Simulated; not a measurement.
# Timings for C3H5B: PBE, CCSD(T) and more

C3H5B has 9 atoms, and is taken here as neutral and with spin multiplicity 1. A run at the CCSD(T)/def2-TZVPP level (194 basis functions) took 52 s, on 2 threads of an Arm Neoverse V2. Every run below took under a minute.

Neighbour distances: C–C 1.43 Å, B–C 1.36 to 1.43 Å, C–H 1.09 to 1.10 Å. Single points, computed with an electronic-structure code. Settings: def2-TZVPP (194 functions). Hardware for each run: 2 threads of an Arm Neoverse V2.
- PBE-D4: 2.1 s; energy −141.89523 hartree
- r²SCAN-D4: 4.5 s; energy −142.00036 hartree
- B3LYP-D4: 2.4 s; energy −142.11412 hartree
- PBE0-D4: 2.5 s; energy −141.90584 hartree, HOMO–LUMO gap 2.93 eV
- ωB97M-V: 7.5 s; energy −142.00960 hartree
- CCSD(T) (4 frozen orbitals): 52 s; energy −141.75387 hartree, correlation energy −0.65128 hartree

At the same numerical settings on the same kind of machine, r²SCAN-D4 took about 2.1 times as long as PBE-D4, ωB97M-V about 3.5 times and CCSD(T) about 24 times.

The CCSD(T) run was launched with `dft run in.yaml --threads 2 --pin off --events-out ev --progress --plain --max-ram 4352MiB`.

Each time is the wall time of a single run on a shared host, where other jobs can slow it. The times of the program are those of a development build of December 2026. Unless noted, its times include a search for a lower state from other starts. The results hold for the settings shown, and need not be converged.
